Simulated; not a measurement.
# Ta5N6 at 3 levels of theory: results, times and hardware

The system is a periodic cell of composition Ta5N6. A relaxation of the atoms at the r²SCAN level (22 atoms, 12×12×4 k mesh) needed 1.9 min, on 4 threads of an Intel Xeon 6975P-C (Granite Rapids).

Starting cell: 22 atoms, space group P6_3/mcm, edges of 5.176, 5.176 and 10.353 Å, angles of 90°, 90° and 120°, 10.92 Å³ per atom. Relaxations of the atoms, run with an electronic-structure code. Settings: no spin polarisation.
- PBE (plane waves to 420 eV with PAW; 8×8×4 mesh; also populations and field gradients): 2.3 min on 1 thread of an Intel Xeon Platinum 8259CL (Cascade Lake); no gap
- PBEsol (plane waves to 420 eV with PAW; 12×12×4 mesh): 3.0 min on 4 threads of an AMD EPYC (Zen 3); no gap
- r²SCAN (plane waves to 500 eV with PAW; 12×12×4 mesh): 1.9 min on 4 threads of an Intel Xeon 6975P-C (Granite Rapids); no gap

No ratio to PBE is drawn for r²SCAN, since the runs differ in hardware and settings.

The r²SCAN run was launched with `dft run input.yaml --threads 4 --pin off --max-ram 10240MiB --backend cpu --events-out ev --progress --plain --runs-dir out`.

Each time is the wall time of a single run on a shared host, where other jobs can slow it. The times of the program are those of a development build of December 2026. Results belong to these settings; their convergence is not shown here.
